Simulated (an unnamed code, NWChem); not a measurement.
# C2HNSe: results and run times by method

C2HNSe (SMILES N#CC=[Se]) has 5 atoms, and is taken here as neutral and with spin multiplicity 1. A run at the CCSD(T)/6-31G* level (76 basis functions) finished in 57 s in NWChem, on 1 thread of an AMD EPYC 9R45 (Zen 5).

Neighbour distances: C–Se 1.76 Å, C–N 1.15 Å, C–C 1.39 Å, C–H 1.09 Å. Single points, run with NWChem 7.3.0. Each one ran with 1 thread of an AMD EPYC 9R45 (Zen 5).
- HF (3-21G, 51 functions; also forces): 2.8 s; energy −2518.46774 hartree, HOMO–LUMO gap 9.30 eV, dipole 2.72 D
- B3LYP (6-31G*, 82 functions; Cartesian functions; also forces): 16 s; energy −2532.80192 hartree, HOMO–LUMO gap 2.81 eV, dipole 2.49 D
- CCSD(T) (6-31G*, 76 functions; 12 frozen orbitals): 57 s; energy −2530.94323 hartree, correlation energy −0.69483 hartree

No ratio to HF/3-21G is drawn for B3LYP/6-31G* or CCSD(T)/6-31G*, since the runs differ in settings.

Neighbour distances: C–Se 1.76 Å, C–N 1.15 Å, C–C 1.39 Å, C–H 1.09 Å. Single point, computed with the unnamed code. Settings: def2-SVP (79 functions); no search from other starts. r²SCAN-D4 result: energy −2532.58315 hartree.

The CCSD(T)/6-31G* run was launched with `nwchem sp.nw > sp.out`.

Times are wall-clock times, each measured once on a host shared with other jobs, which makes it rough. The unnamed code was a development build of December 2026. The results hold for the settings shown, and need not be converged.
